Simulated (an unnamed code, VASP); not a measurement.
# How long does HSE06 take for Ga8Si16As8?

The system is an interface cell of composition Ga8Si16As8. A run at the HSE06 level (32 atoms, 4×3×1 k mesh) finished in 24 s in the unnamed code, on one NVIDIA H100 GPU and 11 threads of an AMD EPYC 7R13 (Zen 3).

Cell: 32 atoms, edges of 4.002, 5.660 and 31.094 Å, angles of 90°. Single points with forces, populations, fields on a grid and analysis of states, run with the unnamed code. Settings: a 4×3×1 k mesh; no spin polarisation. Each one ran with one NVIDIA H100 GPU and 11 threads of an AMD EPYC 7R13 (Zen 3).

| Method | Basis | Gap (eV) | Largest force (eV/Å) | Wall time |
| --- | --- | --- | --- | --- |
| r²SCAN | PAW, 500 eV | 0.51 | 0.047 | 4.6 s |
| HSE06 | PAW, 420 eV | 0.88 | 0.092 | 24 s |

No cost ratio is given, since the runs differ in settings.

Another structure of this composition: 32 atoms, edges of 3.868, 5.470 and 32.123 Å, angles of 90°. Single point with forces and stress, computed with VASP 6.6.1. Settings: plane waves to 400 eV with PAW (As, Ga_d, Si); an 8×6×1 k mesh; no spin polarisation. PBE result: gap 0.39 eV, largest force 0.026 eV/Å.

The HSE06 run was launched with `dft run in.yaml --threads 11 --pin off --max-ram 161500MiB --runs-dir r --events-out ev --progress --plain --backend cuda --devices 0, --max-vram 75GiB`.

Times are wall-clock times, each measured once on a shared host, where other jobs can slow it. Other jobs may have used the GPU too. The unnamed code was a development build of December 2026, and later builds may differ in speed. Gaps lie between the cell's highest filled and lowest empty level on the k mesh. The results hold for the settings shown, and need not be converged.
